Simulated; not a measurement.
# CH3BCl2 at 3 levels of theory: results, times and hardware

CH3BCl2 has 7 atoms, and is taken here as neutral and with spin multiplicity 3, which need not be its ground state. A run at the PBE0-D4/def2-TZVP level (154 basis functions) needed 6.0 s, on 4 threads of an Arm Neoverse V2.

Neighbour distances: B–Cl 1.77 Å, B–C 1.56 Å, C–H 1.11 Å. Single points, run with an electronic-structure code. Settings: def2-TZVP (154 functions); unrestricted; no search from other starts. Hardware for each run: 4 threads of an Arm Neoverse V2.

| Method | Energy (hartree) | Wall time | Notes |
| --- | --- | --- | --- |
| PBE-D4 | −984.63497 | 3.2 s | started from an earlier run |
| r²SCAN-D4 | −984.99837 | 9.0 s | started from an earlier run |
| PBE0-D4 | −984.70852 | 6.0 s |  |

No ratio to PBE-D4 is drawn for r²SCAN-D4 or PBE0-D4, because of different settings or a start from an earlier run.

The PBE0-D4 run was launched with `dft run in.yaml --threads 4 --pin off --events-out ev --progress --plain --max-ram 3916MiB`.

Times are wall-clock times, each measured once on a host shared with other jobs, which makes it rough. The times of the program are those of a development build of December 2026. The results hold for the settings shown, and need not be converged.
